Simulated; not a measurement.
# What LDA and RPA@PBE cost for ReO2

ReO2 has 3 atoms, and is taken here as neutral and with spin multiplicity 2. A run at the RPA@PBE/def2-TZVP level (102 basis functions) finished in 2.4 s, on 2 threads of an Intel Xeon Platinum 8375C (Ice Lake), building on an earlier run. Every run below took under a minute.

Neighbour distances: Re–O 1.68 Å. Single points, run with an electronic-structure code. Settings: def2-TZVP (102 functions); unrestricted; no search from other starts; core potential; started from an earlier run. Each run used 2 threads of an Intel Xeon Platinum 8375C (Ice Lake).

| Method | Energy (hartree) | Correlation energy (hartree) | Wall time | Notes |
| --- | --- | --- | --- | --- |
| LDA | −227.63149 | – | 1.2 s |  |
| revPBE-D4 | −228.85466 | – | 2.4 s |  |
| r²SCAN-D4 | −228.77467 | – | 3.6 s |  |
| BHLYP-D4 | −228.55044 | – | 6.5 s |  |
| r²SCAN0-D4 | −228.66148 | – | 11 s |  |
| ωB97X-V | −228.68365 | – | 21 s |  |
| PBE-QIDH | −228.45069 | – | 6.5 s | 2 frozen orbitals |
| MP2 | −228.16498 | −0.89990 | 1.4 s | 2 frozen orbitals |
| RPA@PBE | −228.46200 | −1.27461 | 2.4 s | 2 frozen orbitals |

No ratio to LDA is drawn for the higher levels, because of a start from an earlier run. ⟨S²⟩ of the unrestricted determinant reaches 1.69, against 0.75 for a pure spin state.

The RPA@PBE run was launched with `dft run in.yaml --threads 2 --pin off --events-out ev --progress --plain --max-ram 4352MiB`.

Each time is the wall time of a single run on a host shared with other jobs, which makes it rough. The times of the program are those of a development build of December 2026. Results belong to these settings; their convergence is not shown here.
